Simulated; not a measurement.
# AlBSiNH6 at 2 levels of theory: results, times and hardware

AlBSiNH6 has 10 atoms, and is taken here with a charge of +1 and with spin multiplicity 1. A run at the CCSD(T)/def2-SVP level (94 basis functions) finished in 1.8 s, on 2 threads of an Intel Xeon 6975P-C (Granite Rapids). Every run below took under ten seconds.

Neighbour distances include: Al–Si 2.46 Å, Al–N 1.85 Å, B–N 1.37 Å, Si–H 1.49 to 1.68 Å. Single points, run with an electronic-structure code. Each run used 2 threads of an Intel Xeon 6975P-C (Granite Rapids).
- MP2 (def2-TZVPP, 230 functions; 12 frozen orbitals): 2.6 s; energy −613.81609 hartree, correlation energy −0.49032 hartree
- CCSD(T) (def2-SVP, 94 functions; 12 frozen orbitals): 1.8 s; energy −613.51089 hartree, correlation energy −0.46562 hartree

No cost ratio is given, since the runs differ in settings.

The CCSD(T)/def2-SVP run was launched with `dft run input.yaml --threads 2 --pin off --max-ram 4350MiB --events-out events.jsonl --progress --plain --runs-dir runs`.

Each time is the wall time of a single run on a host shared with other jobs, which makes it rough. The times of the program are those of a development build of December 2026. Unless noted, its times include a search for a lower state from other starts. The results hold for the settings shown, and need not be converged.
